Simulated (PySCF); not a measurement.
The cost of calculations on C6H3Cl2F

C6H3Cl2F (SMILES C#CC=CC(Cl)=C(F)Cl) has 12 atoms, and is taken here as neutral and with spin multiplicity 1. A run at the B3LYP/def2-SVP level (149 basis functions) needed 10 s in PySCF, on 1 thread of an Intel Xeon 6975P-C (Granite Rapids).

Neighbour distances: C–Cl 1.70 to 1.72 Å, C–F 1.34 Å, C–C 1.20 to 1.44 Å, C–H 1.05 to 1.08 Å. Single point, computed with PySCF 2.14.0 (with in-house routines). Settings: def2-SVP (149 functions); density fitting; continuum solvent, cyclohexane. B3LYP took 10 s on 1 thread of an Intel Xeon 6975P-C (Granite Rapids). Result: energy −1250.05103 hartree, HOMO–LUMO gap 4.33 eV, dipole 0.50 D.

The geometry is the same as above. NMR calculation, run with PySCF 2.14.0 (with in-house routines). Settings: pcSseg-1 (182 functions); density fitting; continuum solvent, cyclohexane. KT2 took 20 s on 1 thread of an Intel Xeon 6975P-C (Granite Rapids). Result: mean C shielding 70.9 ppm, mean H shielding 26.16 ppm, HOMO–LUMO gap 2.97 eV.

Times are wall-clock times, each measured once on a shared host, where other jobs can slow it. Results belong to these settings; their convergence is not shown here.
